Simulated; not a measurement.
# How long does CCSD(T) take for Cs4H5?

Cs4H5 has 9 atoms, and is taken here with a charge of −1 and with spin multiplicity 1. A run at the CCSD(T)/def2-TZVPD level (173 basis functions) needed 89 s, on 4 threads of an Arm Neoverse V2, building on an earlier run. Every run below took under five minutes.

Neighbour distances: Cs–Cs 4.09 to 5.28 Å, Cs–H 2.84 to 3.07 Å. Single points, computed with an electronic-structure code. Settings: def2-TZVPD (173 functions); no search from other starts; core potential; started from an earlier run. Hardware for each run: 4 threads of an Arm Neoverse V2.

| Method | Energy (hartree) | Correlation energy (hartree) | HOMO–LUMO gap (eV) | Wall time | Notes |
| --- | --- | --- | --- | --- | --- |
| PBE-D4 | −83.58359 | – | 1.54 | 3.4 s |  |
| B97M-V | −83.64262 | – | 1.75 | 23 s |  |
| r²SCAN-D4 | −83.59047 | – | 1.94 | 6.5 s |  |
| B3LYP-D4 | −83.63524 | – | 2.43 | 4.6 s |  |
| HSE06-D4 | −83.54690 | – | 2.14 | 4.8 s |  |
| r²SCANh-D4 | −83.56209 | – | 2.35 | 7.0 s |  |
| PBE-QIDH | −83.28408 | – | – | 7.0 s | no frozen orbitals |
| RPA@PBE | −83.12096 | −0.93554 | – | 7.0 s | no frozen orbitals |
| CCSD(T) | −82.83193 | −0.61380 | – | 89 s | no frozen orbitals |

No ratio to PBE-D4 is drawn for the higher levels, because of a start from an earlier run.

The CCSD(T) run was launched with `dft run in.yaml --threads 4 --pin off --events-out ev --progress --plain --max-ram 3916MiB`.

Times are wall-clock times, each measured once on a host shared with other jobs, which makes it rough. The times of the program are those of a development build of December 2026. Results belong to these settings; their convergence is not shown here.
